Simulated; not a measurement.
# The cost of calculations on C6H6GeO

C6H6GeO (SMILES C#Cc1co[c]([GeH3])c1) has 14 atoms, and is taken here as neutral and with spin multiplicity 1. A run at the CCSD(T)/def2-SVP level (160 basis functions) needed 2.1 min, on 2 threads of an Intel Xeon at 2.7 GHz. Every run below took under five minutes.

Neighbour distances include: Ge–C 1.93 Å, C–O 1.35 to 1.37 Å, C–C 1.22 to 1.44 Å, Ge–H 1.53 Å. Single points, computed with an electronic-structure code. Hardware for each run: 2 threads of an Intel Xeon at 2.7 GHz.
- MP2 (def2-TZVPP, 349 functions; 16 frozen orbitals): 51 s; energy −2382.35768 hartree, correlation energy −1.41853 hartree
- CCSD(T) (def2-SVP, 160 functions; 16 frozen orbitals): 2.1 min; energy −2381.59995 hartree, correlation energy −1.26846 hartree

No ratio is drawn from the two times, since the runs differ in settings.

Another geometry was used too. Neighbour distances include: Ge–C 1.93 Å, C–O 1.34 to 1.36 Å, C–C 1.20 to 1.42 Å, Ge–H 1.49 Å. Single point, computed with an electronic-structure code. Settings: def2-SVP (160 functions); no search from other starts. r²SCAN-D4 took 5.4 s on 2 threads of an Intel Xeon at 2.7 GHz. Result: energy −2383.70175 hartree, HOMO–LUMO gap 4.59 eV.

The CCSD(T)/def2-SVP run was launched with `dft run input.yaml --threads 2 --pin off --max-ram 5220MiB --events-out events.jsonl --progress --plain --runs-dir runs`.

Each time is the wall time of a single run on a shared host, where other jobs can slow it. The times of the program are those of a development build of December 2026. Unless noted, its times include a search for a lower state from other starts. The results hold for the settings shown, and need not be converged.
